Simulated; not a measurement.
# Timings for Ca7HF16: PBE, HSE06 and more

The system is a supercell of composition Ca7HF16 with a charge of +1 per cell. A run at the HSE06 level (24 atoms, 1×1×1 shifted k mesh) took 20 s, on 8 threads of an Intel Xeon 6975P-C (Granite Rapids), building on an earlier run. Every run below took under a minute.

Cell: 24 atoms, edges of 7.795 Å, angles of 60°, 13.95 Å³ per atom. Single points with forces, run with an electronic-structure code. Settings: a 1×1×1 shifted k mesh; no spin polarisation. Each run used 8 threads of an Intel Xeon 6975P-C (Granite Rapids).

| Method | Basis | Gap (eV) | Largest force (eV/Å) | Wall time | Notes |
| --- | --- | --- | --- | --- | --- |
| LDA | PAW (an earlier set), 420 eV | 0.07 | 0.265 | 1.8 s |  |
| PBE | PAW (an earlier set), 550 eV | 0.07 | 0.015 | 2.4 s |  |
| r²SCAN | PAW (an earlier set), 500 eV | 0.11 | 0.139 | 3.9 s |  |
| HSE06 | PAW (an earlier set), 420 eV | 0.52 | 0.335 | 20 s | started from an earlier run; also populations and analysis of states |

No ratio to PBE is drawn for r²SCAN or HSE06, since the runs differ in settings. From LDA to HSE06 the gap goes from 0.07 to 0.52 eV. At one k point in this cell, the results of HSE06 may be off.

The HSE06 run was launched with `dft run input.yaml --threads 8 --pin off --max-ram 18841MiB --backend cpu --events-out ev --progress --plain --runs-dir out`.

Each time is the wall time of a single run on a host shared with other jobs, which makes it rough. The program was a development build of December 2026, and later builds may differ in speed. Gaps lie between the cell's highest filled and lowest empty level on the k mesh. The 1×1×1 mesh is coarse, and a denser one would cost more. The results hold for the settings shown, and need not be converged.
